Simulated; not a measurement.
# How long does PBE0 take for AsNH2?

AsNH2 has 4 atoms, and is taken here as neutral and with spin multiplicity 3, which need not be its ground state. A geometry optimisation at the PBE0/def2-TZVP level (91 basis functions) finished in 22 s, on 1 thread of an Intel Xeon 6975P-C (Granite Rapids). Every run below took under a minute.

Neighbour distances at the start: As–N 1.73 Å, As–H 1.52 Å, N–H 1.01 Å. Geometry optimisation, computed with an electronic-structure code. Settings: def2-TZVP (91 functions); unrestricted. PBE0 took 22 s on 1 thread of an Intel Xeon 6975P-C (Granite Rapids). Result: energy −2291.41798 hartree, dipole 1.46 D.

Another geometry was used too. Neighbour distances: As–N 1.71 Å, As–H 1.54 Å, N–H 1.02 Å. Single point, run with an electronic-structure code. Settings: def2-QZVPP (206 functions); unrestricted. HF took 35 s on 1 thread of an Arm Neoverse V2. Result: energy −2289.78426 hartree.

The PBE0/def2-TZVP run was launched with `dft run in.yaml --threads 1 --pin off --events-out ev --progress --plain --max-ram 2176MiB`.

Times are wall-clock times, each measured once on a shared host, where other jobs can slow it. The program was a development build of December 2026, and later builds may differ in speed. Unless noted, its times include a search for a lower state from other starts. The results hold for the settings shown, and need not be converged.
